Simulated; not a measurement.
# How long does r²SCAN take for LaY3As4?

The system is a crystal of composition LaY3As4. A run at the r²SCAN level (8 atoms, 6×6×6 k mesh) needed 30 s, on 2 threads of an Arm Neoverse V1. Every run below took under a minute.

Cell: 8 atoms, space group I4/mmm, edges of 7.253 Å, angles of 131.7°, 131.7° and 70.7°, 26.03 Å³ per atom. Single points with forces and stress, computed with an electronic-structure code. Settings: a 6×6×6 k mesh; no spin polarisation. Each run used 2 threads of an Arm Neoverse V1.
- PBE (plane waves to 420 eV with PAW; also bands on a path): 15 s; no gap, pressure −0.1 GPa, largest force 0.030 eV/Å
- r²SCAN (plane waves to 500 eV with PAW): 30 s; no gap, pressure 0.0 GPa, largest force 0.000 eV/Å

No cost ratio is given, since the runs differ in settings.

The r²SCAN run was launched with `dft run input.yaml --threads 2 --pin off --max-ram 3686MiB --backend cpu --events-out ev --progress --plain --runs-dir out`.

Each time is the wall time of a single run on a shared host, where other jobs can slow it. The times of the program are those of a development build of December 2026. Results belong to these settings; their convergence is not shown here.
